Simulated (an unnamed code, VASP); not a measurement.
# What r²SCAN cost for Li2WO4

The system is a crystal of composition Li2WO4. A relaxation of cell and atoms at the r²SCAN+rVV10 level (7 atoms, 6×6×6 k mesh) took 1.9 min in the unnamed code, on 4 threads of an Arm Neoverse V1.

Starting cell: 7 atoms, space group Imm2, edges of 5.584, 5.584 and 3.956 Å, angles of 110.7°, 110.7° and 40.2°, 10.54 Å³ per atom. Relaxation of cell and atoms, computed with the unnamed code. Further output: fields on a grid. Settings: plane waves to 500 eV with PAW; a 6×6×6 k mesh; no spin polarisation. r²SCAN+rVV10 took 1.9 min on 4 threads of an Arm Neoverse V1. Result: relaxed volume 10.34 Å³/atom, gap 2.15 eV.

The cell is the same as at the start above. Single point with forces and stress, computed with VASP 6.6.1. Settings: plane waves to 750 eV with PAW (Li_sv, O, W_sv); an 8×8×4 k mesh; no spin polarisation. PBEsol result: gap 1.65 eV, pressure 1.4 GPa, largest force 0.370 eV/Å.

The r²SCAN+rVV10 run was launched with `dft run input.yaml --threads 4 --pin off --max-ram 4608MiB --backend cpu --events-out ev --progress --plain --runs-dir out`.

Times are wall-clock times, each measured once on a shared host, where other jobs can slow it. The times of the unnamed code are those of a development build of December 2026. Gaps are read on the k mesh, which can miss the band edges. The results hold for the settings shown, and need not be converged.
